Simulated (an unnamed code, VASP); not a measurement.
# What PBE and r²SCAN cost for GaAsSe3

The system is a crystal of composition GaAsSe3. A relaxation of cell and atoms at the r²SCAN+rVV10 level (10 atoms, 4×4×4 k mesh) needed 2.7 h in VASP, with 1 MPI rank on an Intel Xeon (Emerald Rapids).

Starting cell: 10 atoms, space group R-3, edges of 7.100 Å, angles of 55.4°, 22.62 Å³ per atom. Relaxation of cell and atoms, run with VASP 6.6.1. Settings: plane waves to 550 eV with PAW (As, Ga_d, Se); a 4×4×4 k mesh; no spin polarisation. r²SCAN+rVV10 took 2.7 h with 1 MPI rank on an Intel Xeon (Emerald Rapids). Result: relaxed volume 22.91 Å³/atom, gap 0.75 eV.

The time of r²SCAN+rVV10 includes a first relaxation with PBE, which took 34 min.

Starting cell: 10 atoms, space group R-3, edges of 7.448 Å, angles of 52.6°, 24.14 Å³ per atom. Relaxation of cell and atoms, computed with the unnamed code. Settings: plane waves to 420 eV with PAW; a 2×2×2 k mesh; no spin polarisation. PBE result: relaxed volume 23.58 Å³/atom, gap 0.31 eV.

Each step of the r²SCAN+rVV10 run was launched with `mpirun -np 1 vasp_std > vasp.out`.

Each time is the wall time of a single run on a shared host, where other jobs can slow it. Gaps are read on the k mesh, which can miss the band edges. Results belong to these settings; their convergence is not shown here.
